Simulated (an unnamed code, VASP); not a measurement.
What HSE06 cost for BSi46C48

The system is a supercell of composition BSi46C48 with a charge of +1 per cell. A run at the HSE06 level (95 atoms, 1×1×1 shifted k mesh) finished in 27 s in the unnamed code, on one NVIDIA H100 GPU and 4 threads of an AMD EPYC 7R13 (Zen 3).

Cell: 95 atoms, edges of 9.234, 10.663 and 10.076 Å, angles of 90°, 10.44 Å³ per atom. Single point with forces, populations and analysis of states, computed with the unnamed code. Settings: plane waves to 420 eV with PAW; a 1×1×1 shifted k mesh; no spin polarisation; symmetry off. HSE06 took 27 s on one NVIDIA H100 GPU and 4 threads of an AMD EPYC 7R13 (Zen 3). Result: largest force 0.362 eV/Å.

At one k point in this cell, the results of HSE06 may be off.

Cell: 95 atoms, edges of 9.234, 10.663 and 10.076 Å, angles of 90°, 10.44 Å³ per atom. Its atoms' positions may differ from those above. Single point with forces and stress, computed with VASP 6.6.1. Settings: plane waves to 520 eV with PAW (B, C, Si); a 1×1×1 shifted k mesh; no spin polarisation; symmetry off; PBEsol. Result: largest force 0.253 eV/Å.

The HSE06 run was launched with:
    dft run in.yaml --threads 4 --pin off --max-ram 42750MiB --runs-dir r --events-out ev --progress --plain --backend cuda --devices 0, --max-vram 37GiB

Each time is the wall time of a single run on a host shared with other jobs, which makes it rough. Other jobs may have used the GPU too. The times of the unnamed code are those of a development build of December 2026. The results hold for the settings shown, and need not be converged.
